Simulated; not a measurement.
# What PBE and HSE06 cost for LaSb

The system is a crystal of composition LaSb. A run at the HSE06 level (4 atoms, 4×4×4 k mesh) took 2.5 min, on 2 threads of an Intel Xeon Platinum 8375C (Ice Lake). Every run below took under five minutes.

Starting cell: 2 atoms, space group R-3m, edges of 5.656 Å, angles of 42.3°, 37.11 Å³ per atom. Relaxation of cell and atoms, computed with an electronic-structure code. Settings: plane waves to 420 eV with PAW; a 6×6×6 k mesh; no spin polarisation. PBE took 17 s on 1 thread of an Intel Xeon 6975P-C (Granite Rapids). Result: relaxed volume 35.12 Å³/atom, no gap.

Another cell: 4 atoms, space group R-3m, edges of 4.137, 4.137 and 9.579 Å, angles of 77.5°, 102.5° and 120°, 34.37 Å³ per atom. Single point with forces, stress, DOS, Bader charges, populations and fields on a grid, run with an electronic-structure code. Settings: plane waves to 420 eV with PAW; a 4×4×4 k mesh; no spin polarisation. HSE06 took 2.5 min on 2 threads of an Intel Xeon Platinum 8375C (Ice Lake). Result: no gap, pressure 7.7 GPa, largest force 1.286 eV/Å.

The forces show that the atoms are well away from equilibrium.

The HSE06 run was launched with `dft run input.yaml --threads 2 --pin off --max-ram 5120MiB --backend cpu --events-out ev --progress --plain --runs-dir out`.

Times are wall-clock times, each measured once on a host shared with other jobs, which makes it rough. The times of the program are those of a development build of December 2026. Results belong to these settings; their convergence is not shown here.
